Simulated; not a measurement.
# What r²SCAN and HSE06 cost for Ga33As31

The system is a supercell of composition Ga33As31. A run at the HSE06 level (64 atoms, 1×1×1 shifted k mesh) took 69 s, on one NVIDIA GB300 GPU and 8 threads of an Arm Neoverse V2. Every run below took under five minutes.

Cell: 64 atoms, edges of 11.320 Å, angles of 90°, 22.67 Å³ per atom. Single points with forces, populations and analysis of states, computed with an electronic-structure code. Settings: a 1×1×1 shifted k mesh; no spin polarisation; symmetry off. Hardware for each run: one NVIDIA GB300 GPU and 8 threads of an Arm Neoverse V2.

| Method | Basis | Gap (eV) | Largest force (eV/Å) | Wall time |
| --- | --- | --- | --- | --- |
| r²SCAN | PAW, 500 eV | 0.25 | 0.094 | 8.6 s |
| HSE06 | PAW, 420 eV | – | 0.316 | 69 s |

No ratio is drawn from the two times, since the runs differ in settings. At one k point in this cell, the results of HSE06 may be off.

The HSE06 run was launched with `dft run in.yaml --threads 8 --pin off --max-ram 118750MiB --runs-dir r --events-out ev --progress --plain --backend cuda --devices 0,`.

Times are wall-clock times, each measured once on a shared host, where other jobs can slow it. Other jobs may have used the GPU too. The times of the program are those of a development build of December 2026. Gaps lie between the cell's highest filled and lowest empty level on the k mesh. The results hold for the settings shown, and need not be converged.
